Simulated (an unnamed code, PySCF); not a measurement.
# The cost of calculations on C7H4BrN

C7H4BrN (SMILES N#Cc1ccc(Br)cc1) has 13 atoms, and is taken here as neutral and with spin multiplicity 1. A run at the CCSD(T)/def2-SVP level (164 basis functions) finished in 83 s in the unnamed code, on 4 threads of an Arm Neoverse V1.

Neighbour distances: C–Br 1.88 Å, C–N 1.16 Å, C–C 1.39 to 1.43 Å, C–H 1.09 Å. Single points, run with the unnamed code. Each one ran with 4 threads of an Arm Neoverse V1.
- MP2 (def2-TZVPP, 352 functions; 17 frozen orbitals): 17 s; energy −2895.92204 hartree, correlation energy −1.54456 hartree
- CCSD(T) (def2-SVP, 164 functions; 17 frozen orbitals): 83 s; energy −2895.06939 hartree, correlation energy −1.36498 hartree

No cost ratio is given, since the runs differ in settings.

Neighbour distances: C–Br 1.88 Å, C–N 1.16 Å, C–C 1.39 to 1.43 Å, C–H 1.09 Å. TDDFT calculation with polarisability, run with PySCF 2.14.0 (with in-house routines). Settings: def2-SVPD (233 functions); density fitting; continuum solvent, dimethylsulfoxide; B3LYP (6 singlets). Result: lowest singlet excitation 4.90 eV, HOMO–LUMO gap 5.28 eV.

Another geometry was used too. Neighbour distances: C–Br 1.90 Å, C–N 1.15 Å, C–C 1.38 to 1.41 Å, C–H 1.08 Å. Single point, computed with the unnamed code. Settings: def2-SVP (164 functions); no search from other starts. r²SCAN-D4 took 8.7 s on 2 threads of an Intel Xeon at 2.5 GHz (Skylake/Cascade Lake). Result: energy −2897.30097 hartree, HOMO–LUMO gap 4.23 eV.

The CCSD(T)/def2-SVP run was launched with `dft run input.yaml --threads 4 --pin off --max-ram 7830MiB --events-out events.jsonl --progress --plain --runs-dir runs`.

Each time is the wall time of a single run on a host shared with other jobs, which makes it rough. The times of the unnamed code are those of a development build of December 2026. Unless noted, its times include a search for a lower state from other starts. Results belong to these settings; their convergence is not shown here.
